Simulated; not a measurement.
# AlGeSiH7 at 2 levels of theory: results, times and hardware

AlGeSiH7 has 10 atoms, and is taken here as neutral and with spin multiplicity 1. A run at the r²SCAN-D4/def2-SVP level (103 basis functions) finished in 1.8 s, on 2 threads of an Intel Xeon Platinum 8259CL (Cascade Lake).

Neighbour distances include: Ge–Si 2.44 Å, Al–Si 2.88 Å, Ge–H 1.60 to 1.81 Å, Si–H 1.48 Å. Single points, run with an electronic-structure code. Hardware for each run: 2 threads of an Intel Xeon Platinum 8259CL (Cascade Lake).
- r²SCAN-D4 (def2-SVP, 103 functions; no search from other starts): 1.8 s; energy −2612.55486 hartree, HOMO–LUMO gap 2.76 eV
- HF (STO-3G, 43 functions): 0.32 s; energy −2580.29788 hartree

No cost ratio is given, since the runs differ in settings.

The r²SCAN-D4/def2-SVP run was launched with `dft run input.yaml --threads 2 --pin off --max-ram 4350MiB --events-out events.jsonl --progress --plain --runs-dir runs`.

Times are wall-clock times, each measured once on a host shared with other jobs, which makes it rough. The times of the program are those of a development build of December 2026. Unless noted, its times include a search for a lower state from other starts. Results belong to these settings; their convergence is not shown here.
